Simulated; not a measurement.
Na3Ru at 2 levels of theory: results, times and hardware

The system is a crystal of composition Na3Ru. A relaxation of cell and atoms at the r²SCAN level (4 atoms, 4×4×4 k mesh) needed 19 s, on 1 thread of an Arm Neoverse V1.

Starting cell: 4 atoms, space group Pm-3m, edges of 4.187 Å, angles of 90°, 18.35 Å³ per atom. Relaxations of cell and atoms, run with an electronic-structure code. Settings: a 4×4×4 k mesh; no spin polarisation. Hardware for each run: 1 thread of an Arm Neoverse V1.

Method  Basis        Relaxed volume (Å³/atom)  Gap (eV)  Wall time
PBE     PAW, 420 eV  22.40                     none      8.4 s
r²SCAN  PAW, 500 eV  21.53                     none      19 s

No ratio is drawn from the two times, since the runs differ in settings.

The r²SCAN run was launched with:
    dft run input.yaml --threads 1 --pin off --max-ram 2560MiB --backend cpu --events-out ev --progress --plain --runs-dir out

Each time is the wall time of a single run on a shared host, where other jobs can slow it. The program was a development build of December 2026, and later builds may differ in speed. The results hold for the settings shown, and need not be converged.
